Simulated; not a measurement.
# The cost of calculations on Ge6Te6

Ge6Te6 has 12 atoms, and is taken here as neutral and with spin multiplicity 1. A run at the RPA@PBE/def2-SVP level (348 basis functions) finished in 7.5 s, on one NVIDIA H100 GPU and 2 threads of an AMD EPYC 7R13 (Zen 3), building on an earlier run. Every run below took under five minutes.

Neighbour distances: Ge–Te 2.43 to 2.96 Å, Ge–Ge 2.65 to 2.71 Å. Single points, computed with an electronic-structure code. Settings: no search from other starts.

| Method | Basis | Energy (hartree) | Correlation energy (hartree) | HOMO–LUMO gap (eV) | Wall time | Hardware | Notes |
| --- | --- | --- | --- | --- | --- | --- | --- |
| PBE-D4 | def2-SVP (348 functions) | −14067.14862 | – | 0.48 | 3.2 s | 1 × NVIDIA H100 + 2 threads, AMD EPYC 7R13 (Zen 3) | core potential; started from an earlier run |
| r²SCAN-D4 | def2-TZVP (588 functions) | −14071.18919 | – | 0.59 | 6.0 s | 1 × NVIDIA H100 + 2 threads, AMD EPYC 7R13 (Zen 3) | density fitting; core potential; started from an earlier run |
| HF | STO-3G (270 functions) | −51593.67985 | – | 4.91 | 67 s | 2 threads, AMD EPYC 7R13 (Zen 3) |  |
| PBE0-D4 | def2-SVP (348 functions) | −14067.52356 | – | 1.57 | 6.0 s | 1 × NVIDIA H100 + 2 threads, AMD EPYC 7R13 (Zen 3) | core potential; started from an earlier run |
| PBE-QIDH | def2-TZVP (588 functions) | −14066.13310 | – | – | 9.0 s | 1 × NVIDIA H100 + 2 threads, AMD EPYC 7R13 (Zen 3) | 78 frozen orbitals; density fitting; core potential; started from an earlier run |
| MP2 | def2-SVP (348 functions) | −14054.92086 | −2.06569 | – | 6.0 s | 1 × NVIDIA H100 + 2 threads, AMD EPYC 7R13 (Zen 3) | 78 frozen orbitals; core potential; started from an earlier run |
| RPA@PBE | def2-SVP (348 functions) | −14055.61663 | −2.96677 | – | 7.5 s | 1 × NVIDIA H100 + 2 threads, AMD EPYC 7R13 (Zen 3) | 78 frozen orbitals; core potential; started from an earlier run |

No ratio to PBE-D4/def2-SVP is drawn for the higher levels, because of different settings or a start from an earlier run.

The RPA@PBE/def2-SVP run was launched with `dft run in.yaml --threads 2 --pin off --events-out ev --progress --plain --max-ram 22528MiB --backend cuda --devices 0, --max-vram 18GiB`.

Times are wall-clock times, each measured once on a shared host, where other jobs can slow it. Other jobs may have used the GPU too. The times of the program are those of a development build of December 2026. The results hold for the settings shown, and need not be converged.
